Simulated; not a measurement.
# CH7GeMgS at 2 levels of theory: results, times and hardware

CH7GeMgS has 11 atoms, and is taken here with a charge of +1 and with spin multiplicity 1. A run at the r²SCAN-D4/def2-SVP level (117 basis functions) needed 2.9 s, on 2 threads of an Intel Xeon at 2.7 GHz. Every run below took under ten seconds.

Neighbour distances include: Ge–S 2.23 Å, Mg–S 2.76 Å, Mg–C 2.08 Å, Ge–H 1.70 Å. No bond of normal length joins CH5GeMgS, H and H, which come within 0.85 Å. Single points, run with an electronic-structure code. Each one ran with 2 threads of an Intel Xeon at 2.7 GHz.

| Method | Basis | Energy (hartree) | Wall time | Notes |
| --- | --- | --- | --- | --- |
| r²SCAN-D4 | def2-SVP (117 functions) | −2716.73125 | 2.9 s | no search from other starts |
| HF | STO-3G (48 functions) | −2683.30804 | 0.57 s |  |

No ratio is drawn from the two times, since the runs differ in settings.

The r²SCAN-D4/def2-SVP run was launched with `dft run input.yaml --threads 2 --pin off --max-ram 4350MiB --events-out events.jsonl --progress --plain --runs-dir runs`.

Times are wall-clock times, each measured once on a host shared with other jobs, which makes it rough. The times of the program are those of a development build of December 2026. Unless noted, its times include a search for a lower state from other starts. Results belong to these settings; their convergence is not shown here.
